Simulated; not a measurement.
How long does CCSD(T) take for C4H8BF?

C4H8BF (SMILES CC(F)C1BC1) has 14 atoms, and is taken here as neutral and with spin multiplicity 1. A run at the CCSD(T)/def2-TZVPP level (298 basis functions) needed 17 min, on 4 threads of an Arm Neoverse V1.

Neighbour distances include: C–F 1.39 Å, C–C 1.50 to 1.54 Å, B–C 1.52 to 1.53 Å, C–H 1.09 to 1.10 Å. Single points, run with an electronic-structure code. Each one ran with 4 threads of an Arm Neoverse V1.

Method     Basis                       Energy (hartree)  Correlation energy (hartree)  HOMO–LUMO gap (eV)  Dipole (D)  Wall time  Notes
PBE-D4     def2-TZVPP (298 functions)  −281.63312        –                             3.64                1.94        3.6 s      also forces
r²SCAN-D4  def2-TZVPP (298 functions)  −281.82776        –                             4.27                2.00        6.5 s      also forces
B3LYP-D4   def2-TZVPP (298 functions)  −282.00938        –                             5.52                2.01        6.5 s      also forces
PBE0-D4    def2-TZVPP (298 functions)  −281.66548        –                             5.94                –           3.8 s
ωB97X-V    def2-TZVPP (298 functions)  −281.90302        –                             10.58               –           10 s
B2PLYP     def2-TZVPP (298 functions)  −281.75064        –                             –                   –           8.0 s      6 frozen orbitals
MP2        def2-QZVPP (582 functions)  −281.40744        −1.09365                      –                   –           41 s       6 frozen orbitals
CCSD(T)    def2-TZVPP (298 functions)  −281.41020        −1.10903                      –                   –           17 min     6 frozen orbitals

On like hardware and at like settings, r²SCAN-D4/def2-TZVPP took about 1.8 times as long as PBE-D4/def2-TZVPP, and B3LYP-D4/def2-TZVPP about 1.8 times. No ratio to PBE-D4/def2-TZVPP is drawn for the other higher levels, since the runs differ in settings.

The CCSD(T)/def2-TZVPP run was launched with:
    dft run in.yaml --threads 4 --pin off --events-out ev --progress --plain --max-ram 10444MiB

Times are wall-clock times, each measured once on a host shared with other jobs, which makes it rough. The times of the program are those of a development build of December 2026. Unless noted, its times include a search for a lower state from other starts. The results hold for the settings shown, and need not be converged.
